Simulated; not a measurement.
# C2H8AlFSi at 2 levels of theory: results, times and hardware

C2H8AlFSi (SMILES C[Si+](C)[AlH2-][F]) has 13 atoms, and is taken here as neutral and with spin multiplicity 1. A run at the r²SCAN-D4/def2-SVP level (118 basis functions) finished in 3.9 s, on 2 threads of an Intel Xeon at 2.5 GHz (Skylake/Cascade Lake). Every run below took under ten seconds.

Neighbour distances include: Al–Si 2.50 Å, Al–F 1.66 Å, Si–C 1.92 Å, Al–H 1.56 to 1.57 Å. Single points, run with an electronic-structure code. Each one ran with 2 threads of an Intel Xeon at 2.5 GHz (Skylake/Cascade Lake).

| Method | Basis | Energy (hartree) | Wall time | Notes |
| --- | --- | --- | --- | --- |
| r²SCAN-D4 | def2-SVP (118 functions) | −712.36124 | 3.9 s | no search from other starts |
| HF | STO-3G (41 functions) | −702.12341 | 0.57 s |  |

No ratio is drawn from the two times, since the runs differ in settings.

The r²SCAN-D4/def2-SVP run was launched with `dft run input.yaml --threads 2 --pin off --max-ram 4350MiB --events-out events.jsonl --progress --plain --runs-dir runs`.

Each time is the wall time of a single run on a shared host, where other jobs can slow it. The times of the program are those of a development build of December 2026. Unless noted, its times include a search for a lower state from other starts. Results belong to these settings; their convergence is not shown here.
